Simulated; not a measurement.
# What HF and r²SCAN cost for CHClOSi

CHClOSi has 5 atoms, and is taken here with a charge of −1 and with spin multiplicity 2. A run at the r²SCAN-D4/def2-SVPD level (102 basis functions) needed 6.9 s, on 2 threads of an Arm Neoverse V1. Every run below took under ten seconds.

Neighbour distances: Si–O 1.57 Å, Si–C 1.71 Å, O–H 1.00 Å. No bond of normal length joins CHOSi and Cl, which come within 1.85 Å. Single points, computed with an electronic-structure code. Settings: unrestricted. Each one ran with 2 threads of an Arm Neoverse V1.
- r²SCAN-D4 (def2-SVPD, 102 functions; no search from other starts): 6.9 s; energy −863.13099 hartree
- HF (STO-3G, 29 functions): 0.91 s; energy −851.67395 hartree

No cost ratio is given, since the runs differ in settings. ⟨S²⟩ of the unrestricted determinant reaches 1.44, against 0.75 for a pure spin state.

The r²SCAN-D4/def2-SVPD run was launched with `dft run input.yaml --threads 2 --pin off --max-ram 4350MiB --events-out events.jsonl --progress --plain --runs-dir runs`.

Times are wall-clock times, each measured once on a host shared with other jobs, which makes it rough. The times of the program are those of a development build of December 2026. Unless noted, its times include a search for a lower state from other starts. The results hold for the settings shown, and need not be converged.
